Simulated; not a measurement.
# C3H2FSn at 4 levels of theory: results, times and hardware

C3H2FSn (SMILES [F][Sn+]=[C]1C=C1) has 7 atoms, and is taken here with a charge of +1 and with spin multiplicity 1. A run at the CCSD(T)/def2-SVP level (92 basis functions) took 14 s, on 1 thread of an Arm Neoverse V1. Every run below took under a minute.

Neighbour distances: Sn–F 1.97 Å, Sn–C 2.41 Å, C–C 1.36 to 1.40 Å, C–H 1.10 Å. Single points, computed with an electronic-structure code. Settings: core potential. Each one ran with 1 thread of an Arm Neoverse V1.

| Method | Basis | Energy (hartree) | Correlation energy (hartree) | HOMO–LUMO gap (eV) | Wall time | Notes |
| --- | --- | --- | --- | --- | --- | --- |
| PBE0 | def2-TZVPD (225 functions) | −429.19970 | – | 5.46 | 15 s | also forces |
| MP2 | def2-TZVPP (202 functions) | −428.33219 | −0.96832 | – | 7.8 s | 8 frozen orbitals |
| CCSD(T) | def2-SVP (92 functions) | −427.77168 | −0.67567 | – | 14 s | 8 frozen orbitals |

No ratio to PBE0/def2-TZVPD is drawn for MP2/def2-TZVPP or CCSD(T)/def2-SVP, since the runs differ in settings.

Another geometry was used too. Neighbour distances: Sn–F 2.03 Å, Sn–C 2.48 Å, C–C 1.35 to 1.41 Å, C–H 1.07 Å. Single point, run with an electronic-structure code. Settings: def2-SVP (92 functions); no search from other starts; core potential. r²SCAN-D4 took 2.5 s on 1 thread of an Arm Neoverse V1. Result: energy −429.12774 hartree.

The CCSD(T)/def2-SVP run was launched with `dft run input.yaml --threads 1 --pin off --max-ram 2610MiB --events-out events.jsonl --progress --plain --runs-dir runs`.

Times are wall-clock times, each measured once on a host shared with other jobs, which makes it rough. The program was a development build of December 2026, and later builds may differ in speed. Unless noted, its times include a search for a lower state from other starts. Results belong to these settings; their convergence is not shown here.
